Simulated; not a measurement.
Timings for BaPdSi3: PBE, HSE06 and more

The system is a crystal of composition BaPdSi3. A run at the HSE06 level (5 atoms, 6×6×6 k mesh) took 98 s, on 4 threads of an Arm Neoverse V1. Every run below took under ten minutes.

Starting cell: 5 atoms, space group I4mm, edges of 6.002 Å, angles of 136.7°, 136.7° and 62.9°, 20.10 Å³ per atom. Relaxations of cell and atoms, computed with an electronic-structure code. Settings: a 12×12×12 k mesh; no spin polarisation.

Method  Basis        Relaxed volume (Å³/atom)  Gap (eV)  Wall time  Hardware
PBE     PAW, 420 eV  20.06                     none      3.4 min    1 thread, Arm Neoverse V1
PBEsol  PAW, 420 eV  19.26                     none      2.7 min    2 threads, Arm Neoverse V1
r²SCAN  PAW, 500 eV  19.94                     none      6.8 min    1 thread, Arm Neoverse V2

No ratio to PBE is drawn for r²SCAN, since the runs differ in hardware and settings.

Another cell: 5 atoms, space group I4mm, edges of 5.991 Å, angles of 136.5°, 136.5° and 63.2°, 20.10 Å³ per atom. Single points with forces, stress and populations, computed with an electronic-structure code. Settings: plane waves to 420 eV with PAW; a 6×6×6 k mesh; no spin polarisation. Each run used 4 threads of an Arm Neoverse V1.

Method  Gap (eV)  Pressure (GPa)  Largest force (eV/Å)  Wall time  Notes
PBE     none      −0.3            0.161                 3.1 s      also fields on a grid
HSE06   none      −2.1            0.305                 98 s       also DOS

No cost ratio is given, since the runs differ in settings.

The HSE06 run was launched with:
    dft run input.yaml --threads 4 --pin off --max-ram 8192MiB --backend cpu --events-out ev --progress --plain --runs-dir out

Times are wall-clock times, each measured once on a host shared with other jobs, which makes it rough. The times of the program are those of a development build of December 2026. Results belong to these settings; their convergence is not shown here.
